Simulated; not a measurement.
# C5H4FN3: results and run times by method

C5H4FN3 (SMILES C#Cc1nc(F)n(C)n1) has 13 atoms, and is taken here as neutral and with spin multiplicity 1. A run at the r²SCAN-D4/def2-SVP level (146 basis functions) needed 2.0 s, on 4 threads of an Arm Neoverse V1. Every run below took under ten seconds.

Neighbour distances include: C–F 1.32 Å, N–N 1.34 Å, C–N 1.30 to 1.43 Å, C–C 1.20 to 1.41 Å. Single points, run with an electronic-structure code. Each one ran with 4 threads of an Arm Neoverse V1.

| Method | Basis | Energy (hartree) | Wall time | Notes |
| --- | --- | --- | --- | --- |
| r²SCAN-D4 | def2-SVP (146 functions) | −456.36357 | 2.0 s | no search from other starts |
| HF | STO-3G (49 functions) | −448.50079 | 0.22 s |  |

No ratio is drawn from the two times, since the runs differ in settings.

The r²SCAN-D4/def2-SVP run was launched with `dft run input.yaml --threads 4 --pin off --max-ram 7830MiB --events-out events.jsonl --progress --plain --runs-dir runs`.

Each time is the wall time of a single run on a shared host, where other jobs can slow it. The program was a development build of December 2026, and later builds may differ in speed. Unless noted, its times include a search for a lower state from other starts. The results hold for the settings shown, and need not be converged.
